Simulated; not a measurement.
# Timings for ZrCu4: PBE, PBE0 and more

ZrCu4 has 5 atoms, and is taken here as neutral and with spin multiplicity 3, which need not be its ground state. A run at the PBE0-D4/def2-TZVP level (220 basis functions) needed 47 s, on 4 threads of an Arm Neoverse V1. Every run below took under five minutes.

Neighbour distances: Zr–Cu 2.54 to 2.56 Å, Cu–Cu 2.43 to 2.66 Å. Single points, run with an electronic-structure code. Settings: def2-TZVP (220 functions); unrestricted; no search from other starts; core potential. Each run used 4 threads of an Arm Neoverse V1.

| Method | Energy (hartree) | Wall time | Notes |
| --- | --- | --- | --- |
| PBE-D4 | −6608.24926 | 30 s | started from an earlier run |
| r²SCAN-D4 | −6609.14921 | 83 s | started from an earlier run |
| PBE0-D4 | −6608.15912 | 47 s |  |

No ratio to PBE-D4 is drawn for r²SCAN-D4 or PBE0-D4, because of different settings or a start from an earlier run.

The PBE0-D4 run was launched with `dft run in.yaml --threads 4 --pin off --events-out ev --progress --plain --max-ram 8704MiB`.

Times are wall-clock times, each measured once on a shared host, where other jobs can slow it. The times of the program are those of a development build of December 2026. Results belong to these settings; their convergence is not shown here.
